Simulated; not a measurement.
# C4H6BrFSi: results and run times by method

C4H6BrFSi (SMILES FCC1=CC[SiH]1Br) has 13 atoms, and is taken here as neutral and with spin multiplicity 1. A run at the r²SCAN-D4/def2-SVP level (150 basis functions) finished in 2.5 s, on 4 threads of an Arm Neoverse V1. Every run below took under ten seconds.

Neighbour distances include: Si–Br 2.22 Å, Si–C 1.89 to 1.92 Å, C–F 1.38 Å, C–C 1.34 to 1.51 Å. Single points, run with an electronic-structure code. Each run used 4 threads of an Arm Neoverse V1.
- r²SCAN-D4 (def2-SVP, 150 functions; no search from other starts): 2.5 s; energy −3118.76558 hartree
- HF (STO-3G, 58 functions): 0.26 s; energy −3081.42959 hartree

No ratio is drawn from the two times, since the runs differ in settings.

The r²SCAN-D4/def2-SVP run was launched with `dft run input.yaml --threads 4 --pin off --max-ram 7830MiB --events-out events.jsonl --progress --plain --runs-dir runs`.

Each time is the wall time of a single run on a shared host, where other jobs can slow it. The times of the program are those of a development build of December 2026. Unless noted, its times include a search for a lower state from other starts. Results belong to these settings; their convergence is not shown here.
